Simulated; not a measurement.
# Timings for CaAl: PBE, B2PLYP and more

CaAl (SMILES [Al][Ca]) has 2 atoms, and is taken here as neutral and with spin multiplicity 2. A geometry optimisation at the B2PLYP/def2-TZVPP level (78 basis functions) took 32 s, on 2 threads of an Arm Neoverse V2.

Neighbour distances at the start: Ca–Al 3.15 Å. Geometry optimisations, run with an electronic-structure code. Settings: def2-TZVPP (78 functions); unrestricted. Each run used 2 threads of an Arm Neoverse V2.
- PBE-D4: 26 s; energy −919.58975 hartree, dipole 2.36 D
- r²SCAN-D4: 69 s; energy −919.86945 hartree, dipole 2.61 D
- B3LYP-D4: 17 s; energy −919.98722 hartree, dipole 2.27 D
- B2PLYP (10 frozen orbitals): 32 s; energy −919.67221 hartree

No ratio to PBE-D4 is drawn for r²SCAN-D4, B3LYP-D4 or B2PLYP, because of possibly different numbers of steps. ⟨S²⟩ of the unrestricted determinant reaches 1.23, against 0.75 for a pure spin state.

The B2PLYP run was launched with `dft run input.yaml --threads 2 --pin off --max-ram 5120MiB --backend cpu --events-out ev --progress --plain --runs-dir out`.

Each time is the wall time of a single run on a host shared with other jobs, which makes it rough. The times of the program are those of a development build of December 2026. Unless noted, its times include a search for a lower state from other starts. Results belong to these settings; their convergence is not shown here.
